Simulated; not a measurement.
# Timings for C3H7ClOSi: r²SCAN, CCSD(T) and more

C3H7ClOSi (SMILES C=C[SiH](Cl)OC) has 13 atoms, and is taken here as neutral and with spin multiplicity 1. A run at the CCSD(T)/def2-SVP level (127 basis functions) took 21 s, on 2 threads of an Intel Xeon at 2.7 GHz. Every run below took under a minute.

Neighbour distances include: Si–Cl 2.09 Å, Si–O 1.65 Å, Si–C 1.85 Å, C–O 1.41 Å. Single points, run with an electronic-structure code. Each run used 2 threads of an Intel Xeon at 2.7 GHz.
- MP2 (def2-TZVPP, 306 functions; 14 frozen orbitals): 15 s; energy −942.19511 hartree, correlation energy −1.03854 hartree
- CCSD(T) (def2-SVP, 127 functions; 14 frozen orbitals): 21 s; energy −941.57098 hartree, correlation energy −0.90420 hartree

No cost ratio is given, since the runs differ in settings.

Another geometry was used too. Neighbour distances include: Si–Cl 2.03 Å, Si–O 1.62 Å, Si–C 1.88 Å, C–O 1.40 Å. Single point, computed with an electronic-structure code. Settings: def2-SVP (127 functions); no search from other starts. r²SCAN-D4 took 2.9 s on 2 threads of an Intel Xeon at 2.7 GHz. Result: energy −942.96067 hartree.

The CCSD(T)/def2-SVP run was launched with `dft run input.yaml --threads 2 --pin off --max-ram 4350MiB --events-out events.jsonl --progress --plain --runs-dir runs`.

Times are wall-clock times, each measured once on a host shared with other jobs, which makes it rough. The program was a development build of December 2026, and later builds may differ in speed. Unless noted, its times include a search for a lower state from other starts. The results hold for the settings shown, and need not be converged.
